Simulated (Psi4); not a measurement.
# P3H3: results and run times by method

P3H3 has 6 atoms, and is taken here with a charge of −1 and with spin multiplicity 2. A run at the r²SCAN/6-311+G** level (108 basis functions) took 4.1 min in Psi4, on 1 thread of an Intel Xeon at 2.5 GHz (Skylake/Cascade Lake).

Neighbour distances: P–P 2.17 to 2.20 Å, P–H 1.40 Å. Single points, run with Psi4 1.11. Settings: 6-311+G** (108 functions); unrestricted. Hardware for each run: 1 thread of an Intel Xeon at 2.5 GHz (Skylake/Cascade Lake).

| Method | Energy (hartree) | Wall time | Notes |
| --- | --- | --- | --- |
| revPBE | −1025.66691 | 79 s |  |
| r²SCAN | −1025.77440 | 4.1 min | also forces |

No cost ratio is given, since the runs differ in settings. The highest filled level lies above zero in at least one run, where the extra charge is then held only by the finite basis.

The r²SCAN run was launched with `psi4 h3p3.dat h3p3.out -n 1`.

Each time is the wall time of a single run on a host shared with other jobs, which makes it rough. Results belong to these settings; their convergence is not shown here.
